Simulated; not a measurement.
# Timings for C2H15AlSi4: PBE, CCSD(T) and more

C2H15AlSi4 has 22 atoms, and is taken here as neutral and with spin multiplicity 1. A run at the CCSD(T)/def2-TZVPP level (482 basis functions) took 25 s, on one NVIDIA H100 GPU and 4 threads of an AMD EPYC 7R13 (Zen 3). Every run below took under a minute.

Neighbour distances include: Si–Si 2.33 to 2.34 Å, Al–Si 2.45 Å, Al–C 1.95 Å, Si–H 1.49 Å. The geometry need not be a minimum. Single points, computed with an electronic-structure code. Each one ran with one NVIDIA H100 GPU and 4 threads of an AMD EPYC 7R13 (Zen 3).

| Method | Basis | Energy (hartree) | Correlation energy (hartree) | HOMO–LUMO gap (eV) | Wall time | Notes |
| --- | --- | --- | --- | --- | --- | --- |
| BLYP-D4 | def2-TZVPP (482 functions) | −1485.68454 | – | – | 2.3 s |  |
| PBE-D4 | def2-TZVPP (482 functions) | −1484.87728 | – | – | 2.9 s |  |
| B97M-V | def2-TZVPP (482 functions) | −1485.38568 | – | – | 3.4 s |  |
| r²SCAN-D4 | def2-TZVPP (482 functions) | −1485.54760 | – | – | 2.7 s |  |
| B3LYP-D4 | def2-TZVPP (482 functions) | −1485.88415 | – | – | 2.9 s |  |
| PBE0-D4 | def2-TZVPP (482 functions) | −1485.04013 | – | 5.46 | 3.9 s |  |
| ωB97M-V | def2-TZVPP (482 functions) | −1485.54014 | – | – | 3.8 s |  |
| PBE-QIDH | def2-TZVPP (482 functions) | −1484.57825 | – | – | 3.3 s | 27 frozen orbitals |
| MP2 | def2-QZVPP (914 functions) | −1483.26799 | −1.01442 | – | 7.5 s | 27 frozen orbitals |
| RPA@PBE | def2-TZVPP (482 functions) | −1483.90459 | −1.79554 | – | 3.9 s | 27 frozen orbitals |
| CCSD(T) | def2-TZVPP (482 functions) | −1483.31575 | −1.10804 | – | 25 s | 27 frozen orbitals |

No ratio to PBE-D4/def2-TZVPP is drawn for the higher levels, because of different settings or a GPU on a shared host.

The CCSD(T)/def2-TZVPP run was launched with `dft run in.yaml --threads 4 --pin off --events-out ev --progress --plain --max-ram 46080MiB --backend cuda --devices 0, --max-vram 37GiB`.

Times are wall-clock times, each measured once on a host shared with other jobs, which makes it rough. Other jobs may have used the GPU too. The program was a development build of December 2026, and later builds may differ in speed. Unless noted, its times include a search for a lower state from other starts. The results hold for the settings shown, and need not be converged.
